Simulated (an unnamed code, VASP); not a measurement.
# What r²SCAN cost for InBiTe3

The system is a crystal of composition InBiTe3. A relaxation of cell and atoms at the r²SCAN+rVV10 level (10 atoms, 4×4×4 k mesh) took 82 s in the unnamed code, on 4 threads of an Arm Neoverse V1.

Starting cell: 10 atoms, space group Pm-3m, edges of 8.282 Å, angles of 60°, 40.16 Å³ per atom. Relaxation of cell and atoms, computed with the unnamed code. Settings: plane waves to 500 eV with PAW; a 4×4×4 k mesh; no spin polarisation. r²SCAN+rVV10 took 82 s on 4 threads of an Arm Neoverse V1. Result: relaxed volume 40.79 Å³/atom, no gap.

The cell is the same as at the start above. Single point, computed with VASP 6.6.1. Settings: plane waves to 500 eV with PAW (Bi_d, In_d, Te); a 4×4×4 k mesh; no spin polarisation; PBEsol. Result: no gap, pressure 0.0 GPa.

The r²SCAN+rVV10 run was launched with `dft run input.yaml --threads 4 --pin off --max-ram 4608MiB --backend cpu --events-out ev --progress --plain --runs-dir out`.

Each time is the wall time of a single run on a shared host, where other jobs can slow it. The times of the unnamed code are those of a development build of December 2026. Results belong to these settings; their convergence is not shown here.
